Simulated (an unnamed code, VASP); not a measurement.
What PBE and r²SCAN cost for TaH

The system is a crystal of composition TaH. A relaxation of cell and atoms at the r²SCAN level (2 atoms, 12×12×12 k mesh) needed 1.7 min in VASP, with 1 MPI rank on an Intel Xeon.

Starting cell: 2 atoms, space group Pm-3m, edges of 2.877 Å, angles of 90°, 11.91 Å³ per atom. Relaxation of cell and atoms, run with VASP 6.6.1. Settings: plane waves to 550 eV with PAW (H, Ta_pv); a 12×12×12 k mesh; no spin polarisation. r²SCAN took 1.7 min with 1 MPI rank on an Intel Xeon. Result: relaxed volume 10.60 Å³/atom, no gap.

The time of r²SCAN includes a first relaxation with PBE, which took 16 s.

Starting cell: 2 atoms, space group Pm-3m, edges of 2.773 Å, angles of 90°, 10.66 Å³ per atom. Relaxation of cell and atoms, computed with the unnamed code. Settings: plane waves to 420 eV with PAW; a 20×20×20 k mesh; no spin polarisation; PBE. Result: relaxed volume 10.74 Å³/atom, no gap.

Each step of the r²SCAN run was launched with:
    mpirun -np 1 vasp_std > vasp.out

Each time is the wall time of a single run on a host shared with other jobs, which makes it rough. The unnamed code was a development build of December 2026. Results belong to these settings; their convergence is not shown here.
